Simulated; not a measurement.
# CH4BeGe at 2 levels of theory: results, times and hardware

CH4BeGe has 7 atoms, and is taken here as neutral and with spin multiplicity 1. A run at the r²SCAN-D4/def2-SVP level (75 basis functions) finished in 1.3 s, on 2 threads of an Arm Neoverse V1. Every run below took under ten seconds.

Neighbour distances include: Ge–C 1.83 Å, Be–Ge 2.49 Å, Be–C 1.99 Å, C–H 1.08 Å. Single points, computed with an electronic-structure code. Hardware for each run: 2 threads of an Arm Neoverse V1.
- r²SCAN-D4 (def2-SVP, 75 functions; no search from other starts): 1.3 s; energy −2131.81321 hartree
- HF (STO-3G, 32 functions): 0.14 s; energy −2105.82312 hartree

No ratio is drawn from the two times, since the runs differ in settings.

The r²SCAN-D4/def2-SVP run was launched with `dft run input.yaml --threads 2 --pin off --max-ram 4350MiB --events-out events.jsonl --progress --plain --runs-dir runs`.

Times are wall-clock times, each measured once on a shared host, where other jobs can slow it. The times of the program are those of a development build of December 2026. Unless noted, its times include a search for a lower state from other starts. The results hold for the settings shown, and need not be converged.
